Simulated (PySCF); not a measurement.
# How long does PBE0 take for C5H8S2?

C5H8S2 (SMILES CC(=S)C=C(C)S) has 15 atoms, and is taken here as neutral and with spin multiplicity 1. An NMR calculation at the PBE0/pcSseg-1 level (173 basis functions) took 25 s in PySCF, on 1 thread of an Intel Xeon Platinum 8488C (Sapphire Rapids). Every run below took under a minute.

Neighbour distances: C–S 1.65 to 1.76 Å, C–C 1.35 to 1.49 Å, S–H 1.33 Å, C–H 1.08 to 1.09 Å. NMR calculations, run with PySCF 2.14.0 (with in-house routines). Settings: pcSseg-1 (173 functions); density fitting. Hardware for each run: 1 thread of an Intel Xeon Platinum 8488C (Sapphire Rapids).
- PBE: 35 s; mean C shielding 63.0 ppm, mean H shielding 28.13 ppm, HOMO–LUMO gap 1.70 eV
- PBE0: 25 s; mean C shielding 64.7 ppm, mean H shielding 28.24 ppm, HOMO–LUMO gap 3.69 eV

With matching settings and hardware, PBE0 took about 0.72 times as long as PBE. A ratio under one can come from fewer iterations or a quieter host.

Each time is the wall time of a single run on a shared host, where other jobs can slow it. The results hold for the settings shown, and need not be converged.
